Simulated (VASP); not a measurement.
# NaCl (Pm-3m) in VASP: further runs

Aim: see how the results for NaCl move with the level of theory and the settings. Levels: PBE, PBEsol. Tasks: elastic constants.

All numbers are computed with VASP 6.6.1; they aren't measurements. Logs are shortened: lines on timing, memory, paths and dates and some standing lists are left out, and cuts for length are marked.

## (1) The structure

It takes space group Pm-3m (No. 221, cubic). Conventional cell: a = 3.025 Å, b = 3.025 Å, c = 3.025 Å, α = 90.00°, β = 90.00°, γ = 90.00°. Na (site symmetry m-3m) has 8 Cl at 2.62 Å as nearest neighbours. Cl (site symmetry m-3m) has 8 Na at 2.62 Å as nearest neighbours.

Measurements of this composition are mostly on another form, of space group No. 225.

## (2) Elastic constants, PBE

Input file POSCAR:

```
NaCl
1.0
    3.0253174111      0.0000000000      0.0000000000
    0.0000000000      3.0253174111      0.0000000000
    0.0000000000      0.0000000000      3.0253174111
  Na              Cl
     1     1
Direct
     0.0000000000000000    0.0000000000000000    0.0000000000000000
     0.5000000000000000    0.5000000000000000    0.5000000000000000
```

Input file INCAR.step1:

```
ALGO = Normal
EDIFF = 1E-8
EDIFFG = -0.002
ENCUT = 600
GGA = PE
IBRION = 2
ISIF = 3
ISMEAR = 0
LASPH = True
LCHARG = False
LREAL = False
LWAVE = False
NELM = 80
NSW = 40
PREC = Accurate
PSTRESS = 320.0
SIGMA = 0.03
```

Input file INCAR.step2:

```
ALGO = Normal
EDIFF = 1E-8
ENCUT = 600
GGA = PE
IBRION = 6
ISIF = 3
ISMEAR = 0
LASPH = True
LCHARG = False
LREAL = False
LWAVE = False
NELM = 80
NFREE = 2
NSW = 1
POTIM = 0.015
PREC = Accurate
PSTRESS = 320.0
SIGMA = 0.03
```

Input file KPOINTS:

```
k-points
0
Gamma
  8 8 8
```

Potentials or basis: VASP PAW PBE potentials, release 64 (Na_pv, Cl).

Run with:

```console
$ cat potpaw_PBE.64/Na_pv/POTCAR potpaw_PBE.64/Cl/POTCAR > POTCAR
$ cp INCAR.step1 INCAR
$ mpirun -np 1 vasp_std > vasp.out
$ cp CONTCAR POSCAR
$ cp INCAR.step2 INCAR
$ mpirun -np 1 vasp_std > vasp.out
```

OUTCAR:

```text
EDIFF = 1E-8
   ENCUT = 600
   GGA = PE
   IBRION = 6
   ISIF = 3
   ISMEAR = 0
   LASPH = True
   LREAL = False
   NELM = 80
   NFREE = 2
   NSW = 1
   POTIM = 0.015
   PREC = Accurate
   PSTRESS = 320.0

 ion  position               nearest neighbor table
   1  0.000  0.000  0.000-   2 2.62   2 2.62   2 2.62   2 2.62   2 2.62   2 2.62   2 2.62   2 2.62

   2  0.500  0.500  0.500-   1 2.62   1 2.62   1 2.62   1 2.62   1 2.62   1 2.62   1 2.62   1 2.62

  LATTYP: Found a simple cubic cell.
 ALAT       =     3.0253174111

  Lattice vectors:

 A1 = (   3.0253174111,   0.0000000000,   0.0000000000)
 A2 = (   0.0000000000,   3.0253174111,   0.0000000000)
 A3 = (   0.0000000000,   0.0000000000,   3.0253174111)

Analysis of symmetry for initial positions (statically):
=====================================================================
 Subroutine PRICEL returns:
 Original cell was already a primitive cell.

 Routine SETGRP: Setting up the symmetry group for a
 simple cubic supercell.

 Subroutine GETGRP returns: Found 48 space group operations
 (whereof 48 operations were pure point group operations)
 out of a pool of 48 trial point group operations.

The static configuration has the point symmetry O_h .

Analysis of symmetry for dynamics (positions and initial velocities):
=====================================================================
 Subroutine PRICEL returns:
 Original cell was already a primitive cell.

 Routine SETGRP: Setting up the symmetry group for a
 simple cubic supercell.

 Subroutine GETGRP returns: Found 48 space group operations
 (whereof 48 operations were pure point group operations)
 out of a pool of 48 trial point group operations.

The dynamic configuration has the point symmetry O_h .

 Subroutine INISYM returns: Found 48 space group operations
 (whereof 48 operations are pure point group operations),
 and found     1 'primitive' translations

----------------------------------------------------------------------------------------

                                     Primitive cell

  volume of cell :      27.6894

  direct lattice vectors                    reciprocal lattice vectors
     3.025317411  0.000000000  0.000000000     0.330543829  0.000000000  0.000000000
     0.000000000  3.025317411  0.000000000     0.000000000  0.330543829  0.000000000
     0.000000000  0.000000000  3.025317411     0.000000000  0.000000000  0.330543829

  length of vectors
     3.025317411  3.025317411  3.025317411     0.330543829  0.330543829  0.330543829

  position of ions in fractional coordinates (direct lattice)
     0.000000000  0.000000000  0.000000000
     0.500000000  0.500000000  0.500000000

  ion indices of the primitive-cell ions
   primitive index   ion index
                 1           1
                 2           2

----------------------------------------------------------------------------------------

 KPOINTS: k-points

Automatic generation of k-mesh.
 Grid dimensions read from file:
 generate k-points for:    8    8    8

 Generating k-lattice:

  Cartesian coordinates                     Fractional coordinates (reciprocal lattice)
[... 102 lines left out ...]

 Free energy of the ion-electron system (eV)
  ---------------------------------------------------
  ext. energy  EPLUGINS =         0.00000000
  ---------------------------------------------------
  free energy    TOTEN  =        -5.45038360 eV

  energy without entropy =       -5.45038360  energy(sigma->0) =       -5.45038360

------------------------ aborting loop because EDIFF is reached ----------------------------------------

  FORCE on cell =-STRESS in cart. coord.  units (eV):
  Direction    XX          YY          ZZ          XY          YZ          ZX
  --------------------------------------------------------------------------------------
  -------------------------------------------------------------------------------------
  Total        5.5321882      5.5321882      5.5321882     -0.0000000     -0.0000000      0.0000000
  in kB      320.1066465    320.1066465    320.1066465     -0.0000000     -0.0000000      0.0000000
  external PRESSURE =       0.1066465 kB  Pullay stress =     320.0000000 kB
[... 97 lines left out ...]
  energy  without entropy=       -5.3620464677  energy(sigma->0) =       -5.36204647

  enthalpy is  TOTEN    =         0.0853435024 eV   P V=        5.4473899701

[... ionic steps 4 to 14 ...]

--------------------------------------- Ionic step       15  -------------------------------------------

 number of electron      13.9999989 magnetization

------------------------ aborting loop because EDIFF is reached ----------------------------------------
[... 71 lines left out ...]
--------------------------------------- Ionic step       17  -------------------------------------------

 number of electron      13.9999981 magnetization

 Free energy of the ion-electron system (eV)
  ---------------------------------------------------
  ext. energy  EPLUGINS =         0.00000000
  ---------------------------------------------------
  free energy    TOTEN  =        -5.44988982 eV

  energy without entropy =       -5.44988982  energy(sigma->0) =       -5.44988982

 E-fermi :   4.6938     XC(G=0): -10.4933

 val. band max:        4.5353642146   @ k =   0.0000   0.5000   0.5000
 cond. band min:       9.5140000401   @ k =   0.5000   0.5000   0.0000
 fundamental gap:      4.9786358255
 Fermi energy:         4.6937971861

 k-point     1 :       0.0000    0.0000    0.0000
  band No.  band energies     occupation
      1     -17.6881      2.00000
      2     -17.6880      2.00000
      3     -17.6880      2.00000
      4     -11.0861      2.00000
      5       3.5528      2.00000
      6       3.5528      2.00000
      7       3.5528      2.00000
      8      10.6618      0.00000
      9      12.0425      0.00000
     10      12.0433      0.00000
     11      21.8940      0.00000
[... 309 lines left out ...]
 k-point    24 :       0.5000    0.3750    0.1250
  band No.  band energies     occupation
      1     -17.8413      2.00000
      2     -17.8067      2.00000
      3     -17.6764      2.00000
      4      -9.3619      2.00000
      5       0.1332      2.00000
      6       0.7727      2.00000
      7       3.7474      2.00000
      8      10.3370      0.00000
      9      15.2045      0.00000
     10      15.4335      0.00000
     11      16.4738      0.00000

 [... further k-points ...]
[... 5 lines left out ...]
  --------------------------------------------------------------------------------------
  -------------------------------------------------------------------------------------
  Total        5.5323706      5.5343238      5.5343238     -0.0000000      0.0000000      0.0000000
  in kB      320.1171996    320.2302165    320.2302165     -0.0000000      0.0000000      0.0000000
  external PRESSURE =       0.1925442 kB  Pullay stress =     320.0000000 kB
[... 21 lines left out ...]
  energy  without entropy=       -5.4498898181  energy(sigma->0) =       -5.44988982

  enthalpy is  TOTEN    =         0.0804553292 eV   P V=        5.5303451473

 INTERNAL STRAIN TENSORS FROM STRAINED CELLS
 ============================================

 INTERNAL STRAIN TENSOR FOR ION    1 for displacements in x,y,z  (eV/Angst):
          X           Y           Z          XY          YZ          ZX
  --------------------------------------------------------------------------------
  x     0.00000     0.00000     0.00000     0.00000     0.00000     0.00000
  y     0.00000     0.00000     0.00000     0.00000     0.00000     0.00000
  z     0.00000     0.00000     0.00000     0.00000     0.00000     0.00000

 INTERNAL STRAIN TENSORS FROM DISPLACED ATOMS
 ============================================

 INTERNAL STRAIN TENSOR FOR ION    1 for displacements in x,y,z  (eV/Angst):
          X           Y           Z          XY          YZ          ZX
  --------------------------------------------------------------------------------
  x     0.00000     0.00000     0.00000     0.00000     0.00000     0.00000
  y     0.00000     0.00000     0.00000     0.00000     0.00000     0.00000
  z     0.00000     0.00000     0.00000     0.00000     0.00000     0.00000

 INTERNAL STRAIN TENSOR FOR ION    2 for displacements in x,y,z  (eV/Angst):
          X           Y           Z          XY          YZ          ZX
  --------------------------------------------------------------------------------
  x     0.00000     0.00000     0.00000     0.00000     0.00000     0.00000
  y     0.00000     0.00000     0.00000     0.00000     0.00000     0.00000
  z     0.00000     0.00000     0.00000     0.00000     0.00000     0.00000

 Eigenvectors and eigenvalues of the dynamical matrix
 ----------------------------------------------------

   1 f  =    8.750104 THz    54.978526 2PiTHz  291.872060 cm-1    36.187507 meV
             X         Y         Z           dx          dy          dz
      0.000000  0.000000  0.000000    -0.000000    0.000000    0.778005
      1.512659  1.512659  1.512659     0.000000    0.000000   -0.628258
[... 21 lines left out ...]
   6 f/i=    0.011938 THz     0.075010 2PiTHz    0.398217 cm-1     0.049373 meV
             X         Y         Z           dx          dy          dz
      0.000000  0.000000  0.000000     0.000000    0.000000   -0.628258
      1.512659  1.512659  1.512659     0.000000    0.000000   -0.778005

--------------------------------------------------------------------------------------------------------

 ELASTIC MODULI CONTR FROM IONIC RELAXATION (kBar)
 Direction    XX          YY          ZZ          XY          YZ          ZX
 --------------------------------------------------------------------------------
 XX           0.0000      0.0000      0.0000      0.0000      0.0000      0.0000
 YY           0.0000      0.0000      0.0000      0.0000      0.0000      0.0000
 ZZ           0.0000      0.0000      0.0000      0.0000      0.0000      0.0000
 XY           0.0000      0.0000      0.0000      0.0000      0.0000      0.0000
 YZ           0.0000      0.0000      0.0000      0.0000      0.0000      0.0000
 ZX           0.0000      0.0000      0.0000      0.0000      0.0000      0.0000
 --------------------------------------------------------------------------------

 TOTAL ELASTIC MODULI (kBar)
 Direction    XX          YY          ZZ          XY          YZ          ZX
 --------------------------------------------------------------------------------
 XX        2358.0257    535.9826    535.9826      0.0000      0.0000      0.0000
 YY         535.9826   2358.0257    535.9826     -0.0000      0.0000      0.0000
 ZZ         535.9826    535.9826   2358.0257      0.0000     -0.0000      0.0000
 XY           0.0000     -0.0000      0.0000    356.8876      0.0000      0.0000
 YZ           0.0000      0.0000     -0.0000      0.0000    356.8876      0.0000
 ZX           0.0000      0.0000      0.0000      0.0000      0.0000    356.8876
 --------------------------------------------------------------------------------
```

Run time: 1.8 min. Hardware: 1 thread of Intel Xeon 6975P-C (Granite Rapids), shared host; peak memory 0.22 GiB.

What came out:

* Elastic constants C11, C12, C44: 268, 86, 36 GPa
* Voigt bulk modulus: 146 GPa
* Highest phonon frequency at Γ, LO-TO splitting left out: 292 cm⁻¹

Phonon frequencies in cm⁻¹ (negative: imaginary):
```csv
q point,frequencies
"(0.000, 0.000, 0.000)",0 0 0 292 292 292
```

Elastic tensor in Voigt notation (GPa, in the Cartesian axes of the cell as first typed):
```
268  86  86   0   0   0
 86 268  86   0   0   0
 86  86 268   0   0   0
  0   0   0  36   0   0
  0   0   0   0  36   0
  0   0   0   0   0  36
```

Clamped-ion elastic tensor (GPa):
```
268  86  86   0   0   0
 86 268  86   0   0   0
 86  86 268   0   0   0
  0   0   0  36   0   0
  0   0   0   0  36   0
  0   0   0   0   0  36
```

Note on the elastic constants: the cell is under a pressure of 32.0 GPa, the mean of the first three numbers on OUTCAR's first "in kB" line. With IBRION = 6, VASP's tables follow a convention in which the nine constants of the upper-left block (C11, C12, …, C33) lack the cell's pressure, while stability, moduli and sound speeds follow from the slopes of stress against strain, which include it. So 32.0 GPa was added to those nine, and the others, such as C44, are unchanged. That makes C11 268 GPa in place of 236, and the Voigt bulk modulus 146 GPa in place of 114. The table in the OUTCAR excerpt is as VASP printed it.

## (3) Elastic constants, PBEsol

This run uses another cell than the first one, of 13.50 Å³/atom, 0.975 times its volume.

Input file POSCAR:

```
NaCl
1.0
    3.0002412356      0.0000000000      0.0000000000
    0.0000000000      3.0002412356      0.0000000000
    0.0000000000      0.0000000000      3.0002412356
  Na              Cl
     1     1
Direct
     0.0000000000000000    0.0000000000000000    0.0000000000000000
     0.5000000000000000    0.5000000000000000    0.5000000000000000
```

Input file INCAR.step1:

```
SYSTEM = NaCl
PREC     = Accurate       ! precision mode
ENCUT    = 600            ! plane-wave cutoff, eV
EDIFF    = 1E-8           ! SCF threshold, eV
ISMEAR   = 0              ! smearing method
SIGMA    = 0.03           ! smearing width, eV
LREAL    = .False.        ! projectors in reciprocal space
LASPH    = .True.         ! aspherical terms in the spheres
NELM     = 80             ! most SCF steps
ALGO     = Normal         ! electronic algorithm
ISIF     = 3              ! what is computed and relaxed
LWAVE    = .False.        ! write WAVECAR
LCHARG   = .False.        ! write CHGCAR
GGA      = PS             ! functional
PSTRESS  = 320.0        
IBRION   = 2              ! ionic algorithm
NSW      = 40             ! ionic steps
EDIFFG   = -0.002         ! ionic threshold
```

Input file INCAR.step2:

```
SYSTEM = NaCl
PREC     = Accurate       ! precision mode
ENCUT    = 600            ! plane-wave cutoff, eV
EDIFF    = 1E-8           ! SCF threshold, eV
ISMEAR   = 0              ! smearing method
SIGMA    = 0.03           ! smearing width, eV
LREAL    = .False.        ! projectors in reciprocal space
LASPH    = .True.         ! aspherical terms in the spheres
NELM     = 80             ! most SCF steps
ALGO     = Normal         ! electronic algorithm
ISIF     = 3              ! what is computed and relaxed
LWAVE    = .False.        ! write WAVECAR
LCHARG   = .False.        ! write CHGCAR
GGA      = PS             ! functional
PSTRESS  = 320.0        
IBRION   = 6              ! ionic algorithm
NFREE    = 2            
POTIM    = 0.015          ! step
NSW      = 1              ! ionic steps
```

Input file KPOINTS:

```
Automatic mesh
0
Gamma
  8 8 8
  0 0 0
```

Potentials or basis: VASP PAW PBE potentials, release 64 (Na_pv, Cl).

Run with:

```console
$ cat potpaw_PBE.64/Na_pv/POTCAR potpaw_PBE.64/Cl/POTCAR > POTCAR
$ cp INCAR.step1 INCAR
$ mpirun -np 1 vasp_std > vasp.out
$ cp CONTCAR POSCAR
$ cp INCAR.step2 INCAR
$ mpirun -np 1 vasp_std > vasp.out
```

Run time: 2.3 min. Hardware: 1 thread of Intel Xeon Platinum 8559C (Emerald Rapids), shared host; peak memory 0.22 GiB.

Results (log left out):

```
Elastic constants C11, C12, C44                         : 277, 89, 39 GPa
Voigt bulk modulus                                      : 152 GPa
Highest phonon frequency at Γ, LO-TO splitting left out : 301 cm⁻¹
```

Phonon frequencies in cm⁻¹ (negative: imaginary):
| q point | frequencies |
| --- | --- |
| (0.000, 0.000, 0.000) | 0 0 0 301 301 301 |

Elastic tensor in Voigt notation (GPa, in the Cartesian axes of the cell as first typed):
```
277  89  89   0   0   0
 89 277  89   0   0   0
 89  89 277   0   0   0
  0   0   0  39   0   0
  0   0   0   0  39   0
  0   0   0   0   0  39
```

Clamped-ion elastic tensor (GPa):
```
277  89  89   0   0   0
 89 277  89   0   0   0
 89  89 277   0   0   0
  0   0   0  39   0   0
  0   0   0   0  39   0
  0   0   0   0   0  39
```

Note on the elastic constants: here the cell is under a pressure of 32.0 GPa, so 32.0 GPa was added to the nine constants of the upper-left block (C11, C12, …, C33). That makes C11 277 GPa in place of 245, and the Voigt bulk modulus 152 GPa in place of 120.

Caveat: the PAW data sets were made with another functional, which shifts forces and pressure a little.
